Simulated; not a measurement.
Mn2S: results and run times by method

Mn2S has 3 atoms, and is taken here with a charge of +1 and with spin multiplicity 6, which need not be its ground state. A run at the RPA@PBE/def2-TZVP level (127 basis functions) finished in 3.9 s, on 4 threads of an Arm Neoverse V2, building on an earlier run. Every run below took under a minute.

Neighbour distances: Mn–Mn 2.34 Å, Mn–S 2.05 to 2.25 Å. Single points, computed with an electronic-structure code. Settings: def2-TZVP (127 functions); unrestricted; no search from other starts; started from an earlier run. Each one ran with 4 threads of an Arm Neoverse V2.

Method      Energy (hartree)  Correlation energy (hartree)  Wall time  Notes
LDA         −2693.88322       –                             1.4 s
PBE-D4      −2699.32810       –                             5.5 s
r²SCAN-D4   −2699.88787       –                             14 s
LC-ωPBE     −2699.41553       –                             8.5 s
r²SCAN0-D4  −2699.80641       –                             18 s
ωB97X-V     −2699.55998       –                             17 s
B2PLYP      −2699.38779       –                             10 s       15 frozen orbitals
RPA@PBE     −2698.22369       −1.65874                      3.9 s      15 frozen orbitals

No ratio to PBE-D4 is drawn for the higher levels, because of a start from an earlier run. ⟨S²⟩ of the unrestricted determinant reaches 11.03, against 8.75 for a pure spin state.

The RPA@PBE run was launched with:
    dft run in.yaml --threads 4 --pin off --events-out ev --progress --plain --max-ram 3916MiB

Each time is the wall time of a single run on a host shared with other jobs, which makes it rough. The times of the program are those of a development build of December 2026. Results belong to these settings; their convergence is not shown here.
